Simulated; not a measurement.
# How long does r²SCAN take for LiAlTe2?

The system is a crystal of composition LiAlTe2. A run at the r²SCAN level (4 atoms, 8×8×8 k mesh) finished in 11 s, on 4 threads of an Intel Xeon Platinum 8259CL (Cascade Lake).

Cell: 4 atoms, space group R3m, edges of 8.078 Å, angles of 32.7°, 34.29 Å³ per atom. Single points with forces, stress and bands on a path, computed with an electronic-structure code. Settings: an 8×8×8 k mesh; no spin polarisation. Each one ran with 4 threads of an Intel Xeon Platinum 8259CL (Cascade Lake).

| Method | Basis | Gap (eV) | Pressure (GPa) | Largest force (eV/Å) | Wall time |
| --- | --- | --- | --- | --- | --- |
| PBE | PAW, 420 eV | 0.15 | −1.9 | 0.185 | 5.4 s |
| r²SCAN | PAW, 500 eV | 0.52 | −2.7 | 0.002 | 11 s |

No cost ratio is given, since the runs differ in settings.

The r²SCAN run was launched with `dft run input.yaml --threads 4 --pin off --max-ram 3686MiB --backend cpu --events-out ev --progress --plain --runs-dir out`.

Times are wall-clock times, each measured once on a host shared with other jobs, which makes it rough. The program was a development build of December 2026, and later builds may differ in speed. Gaps are read on the k mesh, which can miss the band edges. The results hold for the settings shown, and need not be converged.
